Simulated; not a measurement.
The cost of calculations on C3H5ClO

C3H5ClO (SMILES CC(Cl)C=O) has 10 atoms, and is taken here as neutral and with spin multiplicity 1. A run at the CCSD(T)/def2-TZVPP level (236 basis functions) took 1.9 min, on 4 threads of an Arm Neoverse V1.

Neighbour distances: C–Cl 1.79 Å, C–O 1.20 Å, C–C 1.50 to 1.51 Å, C–H 1.09 to 1.11 Å. Single points, run with an electronic-structure code. Hardware for each run: 4 threads of an Arm Neoverse V1.

Method      Basis                       Energy (hartree)  Correlation energy (hartree)  HOMO–LUMO gap (eV)  Dipole (D)  Wall time  Notes
LDA         def2-TZVPP (236 functions)  −649.71189        –                             3.65                –           1.1 s
BLYP-D4     def2-TZVPP (236 functions)  −652.77837        –                             3.84                –           1.8 s
B97M-V      def2-TZVPP (236 functions)  −652.69407        –                             4.61                –           8.0 s
r²SCAN-D4   def2-TZVPP (236 functions)  −652.69519        –                             4.31                1.83        4.3 s      also forces
HSE06-D4    def2-TZVPP (236 functions)  −652.44574        –                             5.74                –           2.8 s
PBE0-D4     def2-TZVPP (236 functions)  −652.46422        –                             6.54                –           2.4 s
r²SCANh-D4  def2-TZVPP (236 functions)  −652.68359        –                             5.34                –           4.4 s
PBE-QIDH    def2-TZVPP (236 functions)  −652.34610        –                             –                   –           5.5 s      9 frozen orbitals
MP2         def2-QZVPP (448 functions)  −651.96949        −0.98971                      –                   –           20 s       9 frozen orbitals
RPA@PBE     def2-TZVPP (236 functions)  −652.38671        −1.48377                      –                   –           4.9 s      9 frozen orbitals
CCSD(T)     def2-TZVPP (236 functions)  −651.95893        −1.00056                      –                   –           1.9 min    9 frozen orbitals

At the same numerical settings on the same kind of machine, PBE-QIDH/def2-TZVPP took about 4.8 times as long as LDA/def2-TZVPP, RPA@PBE/def2-TZVPP about 4.3 times and CCSD(T)/def2-TZVPP about 100 times. No ratio to LDA/def2-TZVPP is drawn for r²SCAN-D4/def2-TZVPP or MP2/def2-QZVPP, since the runs differ in settings.

The CCSD(T)/def2-TZVPP run was launched with:
    dft run in.yaml --threads 4 --pin off --events-out ev --progress --plain --max-ram 10444MiB

Each time is the wall time of a single run on a shared host, where other jobs can slow it. The program was a development build of December 2026, and later builds may differ in speed. Unless noted, its times include a search for a lower state from other starts. Results belong to these settings; their convergence is not shown here.
